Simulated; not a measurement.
# CH3Al2Br at 2 levels of theory: results, times and hardware

CH3Al2Br has 7 atoms, and is taken here as neutral and with spin multiplicity 1. A run at the r²SCAN-D4/def2-SVP level (97 basis functions) took 1.6 s, on 1 thread of an Intel Xeon 6975P-C (Granite Rapids).

Neighbour distances: Al–Br 2.37 Å, Al–Al 2.64 Å, Al–C 2.02 Å, C–H 1.10 Å. Single points, run with an electronic-structure code. Each run used 1 thread of an Intel Xeon 6975P-C (Granite Rapids).

| Method | Basis | Energy (hartree) | Wall time | Notes |
| --- | --- | --- | --- | --- |
| r²SCAN-D4 | def2-SVP (97 functions) | −3098.35032 | 1.6 s | no search from other starts |
| HF | STO-3G (44 functions) | −3061.84324 | 0.20 s |  |

No ratio is drawn from the two times, since the runs differ in settings.

The r²SCAN-D4/def2-SVP run was launched with `dft run input.yaml --threads 1 --pin off --max-ram 2610MiB --events-out events.jsonl --progress --plain --runs-dir runs`.

Times are wall-clock times, each measured once on a host shared with other jobs, which makes it rough. The times of the program are those of a development build of December 2026. Unless noted, its times include a search for a lower state from other starts. The results hold for the settings shown, and need not be converged.
